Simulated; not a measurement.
BHIBr at 6 levels of theory: results, times and hardware

BHIBr has 4 atoms, and is taken here as neutral and with spin multiplicity 1. A run at the CCSD(T)/def2-TZVPP level (143 basis functions) finished in 37 s, on 2 threads of an Arm Neoverse V1. Every run below took under a minute.

Neighbour distances: I–Br 2.94 Å, B–Br 1.76 Å, B–H 1.18 Å. Single points, run with an electronic-structure code. Settings: def2-TZVPP (143 functions); core potential. Hardware for each run: 2 threads of an Arm Neoverse V1.

Method     Energy (hartree)  Correlation energy (hartree)  HOMO–LUMO gap (eV)  Wall time  Notes
PBE-D4     −2896.82150       –                             –                   4.7 s
r²SCAN-D4  −2897.33721       –                             –                   3.8 s
B3LYP-D4   −2897.38618       –                             –                   2.6 s
PBE0-D4    −2896.92782       –                             2.93                2.7 s
ωB97M-V    −2897.05807       –                             –                   9.5 s
CCSD(T)    −2895.15460       −0.90090                      –                   37 s       14 frozen orbitals

At the same numerical settings on the same kind of machine, r²SCAN-D4 took about 0.80 times as long as PBE-D4, ωB97M-V about 2.0 times and CCSD(T) about 7.8 times. A ratio under one can come from fewer iterations or a quieter host.

The CCSD(T) run was launched with:
    dft run in.yaml --threads 2 --pin off --events-out ev --progress --plain --max-ram 4352MiB

Each time is the wall time of a single run on a shared host, where other jobs can slow it. The times of the program are those of a development build of December 2026. Unless noted, its times include a search for a lower state from other starts. The results hold for the settings shown, and need not be converged.
